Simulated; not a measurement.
# CsLaS2 at 2 levels of theory: results, times and hardware

The system is a crystal of composition CsLaS2. A relaxation of cell and atoms at the r²SCAN+rVV10 level (4 atoms, 6×6×6 k mesh) finished in 3.6 min, on 2 threads of an Intel Xeon at 2.7 GHz.

Starting cell: 4 atoms, space group R3m, edges of 9.188 Å, angles of 29.7°, 42.08 Å³ per atom. Relaxation of cell and atoms, computed with an electronic-structure code. Settings: plane waves to 500 eV with PAW; a 6×6×6 k mesh; no spin polarisation. r²SCAN+rVV10 took 3.6 min on 2 threads of an Intel Xeon at 2.7 GHz. Result: relaxed volume 42.86 Å³/atom, gap 2.53 eV.

Starting cell: 8 atoms, space group P1, edges of 9.351, 18.495 and 9.202 Å, angles of 28.9°, 28.6° and 29.5°, 41.38 Å³ per atom. Relaxation of cell and atoms, computed with an electronic-structure code. Settings: plane waves to 420 eV with PAW; a 4×2×4 k mesh; no spin polarisation. PBEsol took 6.6 min on 2 threads of an Intel Xeon at 2.7 GHz. Result: relaxed volume 31.52 Å³/atom, gap 2.36 eV.

The r²SCAN+rVV10 run was launched with `dft run input.yaml --threads 2 --pin off --max-ram 2211MiB --backend cpu --events-out ev --progress --plain --runs-dir out`.

Times are wall-clock times, each measured once on a host shared with other jobs, which makes it rough. The program was a development build of December 2026, and later builds may differ in speed. Gaps are read on the k mesh, which can miss the band edges. Results belong to these settings; their convergence is not shown here.
